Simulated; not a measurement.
# FeF3: results and run times by method

FeF3 has 4 atoms, and is taken here with a charge of +1 and with spin multiplicity 5, which need not be its ground state. A run at the CCSD(T)/def2-TZVPP level (157 basis functions) finished in 7.6 min, on 2 threads of an Arm Neoverse V2, building on an earlier run. Every run below took under ten minutes.

Neighbour distances: Fe–F 1.75 Å. Single points, computed with an electronic-structure code. Settings: unrestricted; no search from other starts; started from an earlier run. Each one ran with 2 threads of an Arm Neoverse V2.

| Method | Basis | Energy (hartree) | Correlation energy (hartree) | Wall time | Notes |
| --- | --- | --- | --- | --- | --- |
| PBE-D4 | def2-TZVP (138 functions) | −1562.54088 | – | 15 s |  |
| B97M-V | def2-TZVP (138 functions) | −1562.62730 | – | 69 s |  |
| r²SCAN-D4 | def2-TZVP (138 functions) | −1562.89964 | – | 25 s |  |
| PBE0-D4 | def2-TZVP (138 functions) | −1562.48150 | – | 12 s |  |
| ωB97M-V | def2-TZVP (138 functions) | −1562.82771 | – | 47 s |  |
| ωB97X-V | def2-TZVP (138 functions) | −1562.72115 | – | 32 s |  |
| B2PLYP | def2-TZVP (138 functions) | −1562.60182 | – | 13 s | 8 frozen orbitals |
| CCSD(T) | def2-TZVPP (157 functions) | −1561.81738 | −1.28747 | 7.6 min | 8 frozen orbitals |

No ratio to PBE-D4/def2-TZVP is drawn for the higher levels, because of different settings or a start from an earlier run. ⟨S²⟩ of the unrestricted determinant reaches 6.99, against 6.00 for a pure spin state. The T1 diagnostic reaches 0.070, so coupled cluster is less dependable here than usual.

The CCSD(T)/def2-TZVPP run was launched with `dft run in.yaml --threads 2 --pin off --events-out ev --progress --plain --max-ram 4352MiB`.

Times are wall-clock times, each measured once on a shared host, where other jobs can slow it. The program was a development build of December 2026, and later builds may differ in speed. The results hold for the settings shown, and need not be converged.
